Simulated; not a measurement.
# How long does CCSD(T) take for SeOF2?

SeOF2 has 4 atoms, and is taken here with a charge of +1 and with spin multiplicity 2. A run at the CCSD(T)/def2-QZVPP level (260 basis functions) finished in 13 s, on one NVIDIA H100 GPU and 2 threads of an AMD EPYC 7R13 (Zen 3). Every run below took under a minute.

Neighbour distances: Se–F 1.73 Å, Se–O 1.58 Å. Single points, run with an electronic-structure code. Settings: unrestricted.

| Method | Basis | Energy (hartree) | Correlation energy (hartree) | Wall time | Hardware | Notes |
| --- | --- | --- | --- | --- | --- | --- |
| PBE-D4 | def2-TZVPP (141 functions) | −2675.51857 | – | 8.0 s | 2 threads, AMD EPYC 7R13 (Zen 3) |  |
| r²SCAN-D4 | def2-TZVPP (141 functions) | −2675.99646 | – | 9.5 s | 2 threads, AMD EPYC 7R13 (Zen 3) |  |
| B3LYP-D4 | def2-TZVPP (141 functions) | −2676.14761 | – | 7.5 s | 2 threads, AMD EPYC 7R13 (Zen 3) |  |
| PBE0-D4 | def2-TZVPP (141 functions) | −2675.56360 | – | 8.5 s | 2 threads, AMD EPYC 7R13 (Zen 3) |  |
| ωB97M-V | def2-TZVPP (141 functions) | −2675.91346 | – | 30 s | 2 threads, AMD EPYC 7R13 (Zen 3) |  |
| B2PLYP | def2-TZVPP (141 functions) | −2675.58329 | – | 17 s | 2 threads, AMD EPYC 7R13 (Zen 3) | 12 frozen orbitals |
| CCSD(T) | def2-TZVPP (141 functions) | −2674.25291 | −1.00465 | 3.3 s | 1 × NVIDIA H100 + 2 threads, AMD EPYC 7R13 (Zen 3) | 12 frozen orbitals |
| CCSD(T) | def2-QZVPP (260 functions) | −2674.66340 | −1.34967 | 13 s | 1 × NVIDIA H100 + 2 threads, AMD EPYC 7R13 (Zen 3) | 12 frozen orbitals |

No ratio to PBE-D4/def2-TZVPP is drawn for the higher levels, because of different hardware or settings or searches for a lower state. A busy host probably lengthened the run of PBE-D4/def2-TZVPP.

The CCSD(T)/def2-QZVPP run was launched with `dft run in.yaml --threads 2 --pin off --events-out ev --progress --plain --max-ram 22528MiB --backend cuda --devices 0, --max-vram 18GiB`.

Each time is the wall time of a single run on a shared host, where other jobs can slow it. Other jobs may have used the GPU too. The times of the program are those of a development build of December 2026. Unless noted, its times include a search for a lower state from other starts. The results hold for the settings shown, and need not be converged.
